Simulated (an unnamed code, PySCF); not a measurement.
# InF at 14 levels of theory: results, times and hardware

InF has 2 atoms, and is taken here with a charge of +1 and with spin multiplicity 2.

Neighbour distances: In–F 1.99 Å. Single points, computed with PySCF 2.14.0. Settings: STO-6G (32 functions); unrestricted. Hardware for each run: 1 thread of an Arm Neoverse V1.

| Method | Energy (hartree) | Correlation energy (hartree) | Wall time | Notes |
| --- | --- | --- | --- | --- |
| PBE | −5813.17436 | – | 6.6 s |  |
| SVWN5 | −5807.47304 | – | 3.9 s |  |
| r²SCAN | −5814.00983 | – | 8.4 s |  |
| B3LYP | −5813.82088 | – | 7.2 s |  |
| M06-2X | −5814.00466 | – | 10 s |  |
| PBE0 | −5813.46909 | – | 6.3 s |  |
| B2PLYP | −5813.23602 | – | 6.9 s | 19 frozen orbitals |
| MP2 | −5811.45279 | −0.03296 | 2.0 s | 19 frozen orbitals |
| CISD | −5811.47820 | −0.05838 | 2.1 s | 19 frozen orbitals |
| CCSD(T) | −5811.48069 | −0.06086 | 2.1 s | 19 frozen orbitals |
| CCSDT | −5811.48416 | −0.06434 | 5.1 s | 19 frozen orbitals |

On like hardware and at like settings, PBE0 took about as long as PBE, B2PLYP about as long and CCSDT about 0.77 times as long. A ratio under one can come from fewer iterations or a quieter host. No ratio to PBE is drawn for MP2, CISD or CCSD(T), because of a very short run. CCSDT lies 3.47 millihartree below CCSD(T).

Neighbour distances: In–F 1.99 Å. Single points, computed with the unnamed code. Settings: unrestricted; core potential.

| Method | Basis | Energy (hartree) | Correlation energy (hartree) | Hardware | Notes |
| --- | --- | --- | --- | --- | --- |
| PBE-D4 | def2-TZVPP (81 functions) | −289.63371 | – | 2 threads, AMD EPYC 7R13 (Zen 3) |  |
| r²SCAN-D4 | def2-TZVPP (81 functions) | −289.74897 | – | 2 threads, AMD EPYC 7R13 (Zen 3) |  |
| PBE0-D4 | def2-TZVPP (81 functions) | −289.62400 | – | 2 threads, AMD EPYC 7R13 (Zen 3) |  |
| B2PLYP | def2-TZVPP (81 functions) | −289.45518 | – | 2 threads, AMD EPYC 7R13 (Zen 3) | 5 frozen orbitals |
| CCSD(T) | def2-TZVPP (81 functions) | −288.91788 | −0.49144 | 2 threads, AMD EPYC 7R13 (Zen 3) | 5 frozen orbitals |
| CCSD(T) | def2-QZVPP (139 functions) | −289.11344 | −0.68047 | 1 × NVIDIA H100 + 2 threads, AMD EPYC 7R13 (Zen 3) | 5 frozen orbitals |

No ratio to PBE-D4/def2-TZVPP is drawn for the higher levels, because of different hardware or settings or searches for a lower state.

The CCSD(T)/def2-QZVPP run was launched with `dft run in.yaml --threads 2 --pin off --events-out ev --progress --plain --max-ram 32768MiB --backend cuda --devices 0, --max-vram 18GiB`.

Times are wall-clock times, each measured once on a shared host, where other jobs can slow it. The unnamed code was a development build of December 2026. The results hold for the settings shown, and need not be converged.
